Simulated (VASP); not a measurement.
# In8O11 at 2 levels of theory: results, times and hardware

The system is a periodic cell of composition In8O11. A run at the HSE06 level (19 atoms, 1×1×1 k mesh) needed 9.7 min in VASP, with 1 MPI rank on an Intel Xeon Platinum 8259CL (Cascade Lake). Every run below took under ten minutes.

Cell: 19 atoms, space group P1, edges of 11.564, 5.782 and 5.782 Å, angles of 56.7°, 13.27 Å³ per atom. Single points with forces and stress, run with VASP 6.6.1. Settings: plane waves to 520 eV with PAW (In_d, O); a 1×1×1 k mesh; no spin polarisation. Each run used 1 MPI rank on an Intel Xeon Platinum 8259CL (Cascade Lake).

| Method | Pressure (GPa) | Largest force (eV/Å) | Wall time | Notes |
| --- | --- | --- | --- | --- |
| PBE | 10.2 | 1.957 | 1.9 min |  |
| HSE06 | 2.4 | 1.916 | 9.7 min | PRECFOCK = Fast |

No ratio is drawn from the two times, because of possibly different loads on the hosts. The forces show that the atoms are well away from equilibrium. The time of HSE06 includes a first step with PBE, which took 2.6 min.

Each step of the HSE06 run was launched with `mpirun -np 1 vasp_gam > vasp.out`.

Times are wall-clock times, each measured once on a host shared with other jobs, which makes it rough. The 1×1×1 mesh is coarse, and a denser one would cost more. The results hold for the settings shown, and need not be converged.
